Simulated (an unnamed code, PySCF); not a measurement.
Timings for SbH3: PBE, CCSDT(Q) and more

SbH3 has 4 atoms, and is taken here as neutral and with spin multiplicity 3, which need not be its ground state. A run at the CCSDT(Q)/def2-TZVPP level (92 basis functions) finished in 6.0 s in the unnamed code, on one NVIDIA H100 GPU and 2 threads of an AMD EPYC 7R13 (Zen 3).

Neighbour distances: Sb–H 1.70 to 1.84 Å. Single points, run with the unnamed code. Settings: def2-TZVPP (92 functions); unrestricted; core potential.

Method    Energy (hartree)  Correlation energy (hartree)  Wall time  Hardware                                            Notes
PBE       −241.91831        –                             1.8 s      1 thread, AMD EPYC 7R13 (Zen 3)
r²SCAN    −242.02596        –                             2.5 s      1 thread, AMD EPYC 7R13 (Zen 3)
HF        −240.89733        –                             1.0 s      1 thread, AMD EPYC 7R13 (Zen 3)
B3LYP     −242.01807        –                             1.2 s      1 thread, AMD EPYC 7R13 (Zen 3)
PBE0      −241.93248        –                             1.8 s      1 thread, AMD EPYC 7R13 (Zen 3)
ωB97M-V   −241.87037        –                             4.7 s      1 thread, AMD EPYC 7R13 (Zen 3)
B2PLYP    −241.64148        –                             2.4 s      1 thread, AMD EPYC 7R13 (Zen 3)                     9 frozen orbitals
RPA@PBE   −241.15216        −0.27838                      1.9 s      1 thread, AMD EPYC 7R13 (Zen 3)                     9 frozen orbitals
CCSD(T)   −241.05223        −0.15489                      3.8 s      1 thread, AMD EPYC 7R13 (Zen 3)                     9 frozen orbitals
CCSDT(Q)  −241.05342        −0.15608                      6.0 s      1 × NVIDIA H100 + 2 threads, AMD EPYC 7R13 (Zen 3)  9 frozen orbitals

No ratio to PBE is drawn for the higher levels, because of different hardware or searches for a lower state. CCSDT(Q) lies 1.19 millihartree below CCSD(T). A busy host probably lengthened several of these runs.

Another geometry was used too. Neighbour distances: Sb–H 1.69 Å. Single points, run with the unnamed code. Settings: STO-3G (30 functions); unrestricted. Each one ran with 1 thread of an Arm Neoverse V1.

Method   Energy (hartree)  Correlation energy (hartree)  Wall time  Notes
PBE      −6254.31367       –                             17 s
MP2      −6252.84064       −0.02807                      0.89 s     18 frozen orbitals
full CI  −6252.86228       –                             1.1 s      18 frozen orbitals

No ratio to PBE is drawn for MP2 or full CI, because of searches for a lower state.

The geometry is the same as just above. Single points, run with PySCF 2.14.0. Settings: STO-6G (30 functions); unrestricted. Each one ran with 1 thread of an Arm Neoverse V1.

Method   Energy (hartree)  Correlation energy (hartree)  Dipole (D)  Notes
r²SCAN   −6287.60215       –                             1.97
B3LYP    −6287.41722       –                             1.94
B2PLYP   −6286.85979       –                             –           18 frozen orbitals
MP2      −6285.17389       −0.02812                      –           18 frozen orbitals
CISD     −6285.19239       −0.04662                      –           18 frozen orbitals
CCSD(T)  −6285.19440       −0.04863                      –           18 frozen orbitals
CCSDT    −6285.19522       −0.04946                      –           18 frozen orbitals

CCSDT lies 0.82 millihartree below CCSD(T). The T1 diagnostic reaches 0.046, so coupled cluster is less dependable here than usual.

The CCSDT(Q)/def2-TZVPP run was launched with:
    dft run in.yaml --threads 2 --pin off --events-out ev --progress --plain --max-ram 16896MiB --backend cuda --devices 0, --max-vram 18GiB

Times are wall-clock times, each measured once on a host shared with other jobs, which makes it rough. Other jobs may have used the GPU too. The times of the unnamed code are those of a development build of December 2026. Unless noted, its times include a search for a lower state from other starts. The results hold for the settings shown, and need not be converged.
